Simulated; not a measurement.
# Timings for C2H9NSSi2: r²SCAN, CCSD(T) and more

C2H9NSSi2 (SMILES C=CN([SiH3])[SiH2]S) has 15 atoms, and is taken here as neutral and with spin multiplicity 1. A run at the CCSD(T)/def2-SVP level (141 basis functions) finished in 13 s, on 2 threads of an Intel Xeon 6975P-C (Granite Rapids).

Neighbour distances include: Si–S 2.15 Å, Si–N 1.76 to 1.77 Å, C–N 1.41 Å, C–C 1.34 Å. Single points, run with an electronic-structure code. Each run used 2 threads of an Intel Xeon 6975P-C (Granite Rapids).
- MP2 (def2-TZVPP, 345 functions; 18 frozen orbitals): 10 s; energy −1111.92376 hartree, correlation energy −0.96362 hartree
- CCSD(T) (def2-SVP, 141 functions; 18 frozen orbitals): 13 s; energy −1111.33328 hartree, correlation energy −0.87206 hartree

No cost ratio is given, since the runs differ in settings.

Another geometry was used too. Neighbour distances include: Si–S 2.15 Å, Si–N 1.74 to 1.75 Å, C–N 1.39 Å, C–C 1.33 Å. Single point, computed with an electronic-structure code. Settings: def2-SVP (141 functions); no search from other starts. r²SCAN-D4 took 1.9 s on 2 threads of an Intel Xeon 6975P-C (Granite Rapids). Result: energy −1113.02421 hartree, HOMO–LUMO gap 5.11 eV.

The CCSD(T)/def2-SVP run was launched with `dft run input.yaml --threads 2 --pin off --max-ram 5220MiB --events-out events.jsonl --progress --plain --runs-dir runs`.

Each time is the wall time of a single run on a shared host, where other jobs can slow it. The times of the program are those of a development build of December 2026. Unless noted, its times include a search for a lower state from other starts. The results hold for the settings shown, and need not be converged.
